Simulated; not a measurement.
# CH5GaN at 2 levels of theory: results, times and hardware

CH5GaN (SMILES N=[CH][GaH3-]) has 8 atoms, and is taken here with a charge of −1 and with spin multiplicity 1. A run at the CCSD(T)/def2-SVPD level (118 basis functions) needed 13 s, on 2 threads of an Arm Neoverse V1. Every run below took under a minute.

Neighbour distances include: Ga–C 2.07 Å, C–N 1.30 Å, Ga–H 1.63 Å, N–H 1.04 Å. Single points, computed with an electronic-structure code. Hardware for each run: 2 threads of an Arm Neoverse V1.
- MP2 (def2-TZVPPD, 213 functions; 11 frozen orbitals): 4.2 s; energy −2019.12621 hartree, correlation energy −0.63874 hartree
- CCSD(T) (def2-SVPD, 118 functions; 11 frozen orbitals): 13 s; energy −2018.74820 hartree, correlation energy −0.61390 hartree

No ratio is drawn from the two times, since the runs differ in settings.

The CCSD(T)/def2-SVPD run was launched with `dft run input.yaml --threads 2 --pin off --max-ram 4350MiB --events-out events.jsonl --progress --plain --runs-dir runs`.

Times are wall-clock times, each measured once on a shared host, where other jobs can slow it. The program was a development build of December 2026, and later builds may differ in speed. Unless noted, its times include a search for a lower state from other starts. The results hold for the settings shown, and need not be converged.
